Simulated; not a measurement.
# How long does r²SCAN take for SrGa2Te4?

The system is a crystal of composition SrGa2Te4. A relaxation of cell and atoms at the r²SCAN+rVV10 level (7 atoms, 4×4×4 k mesh) finished in 66 s, on 4 threads of an Arm Neoverse V2.

Starting cell: 7 atoms, space group P-42m, edges of 5.932, 5.932 and 7.590 Å, angles of 90°, 38.16 Å³ per atom. Relaxation of cell and atoms, run with an electronic-structure code. Settings: plane waves to 500 eV with PAW; a 4×4×4 k mesh; no spin polarisation. r²SCAN+rVV10 took 66 s on 4 threads of an Arm Neoverse V2. Result: relaxed volume 38.55 Å³/atom, gap 0.68 eV.

Starting cell: 7 atoms, space group P-42m, edges of 6.105, 6.105 and 6.298 Å, angles of 90°, 33.54 Å³ per atom. Relaxation of cell and atoms, computed with an electronic-structure code. Settings: plane waves to 420 eV with PAW; a 4×4×4 k mesh; no spin polarisation. PBEsol took 63 s on 4 threads of an Arm Neoverse V2. Result: relaxed volume 38.16 Å³/atom, gap 0.35 eV.

The r²SCAN+rVV10 run was launched with `dft run input.yaml --threads 4 --pin off --max-ram 4608MiB --backend cpu --events-out ev --progress --plain --runs-dir out`.

Each time is the wall time of a single run on a shared host, where other jobs can slow it. The times of the program are those of a development build of December 2026. Gaps are read on the k mesh, which can miss the band edges. The results hold for the settings shown, and need not be converged.
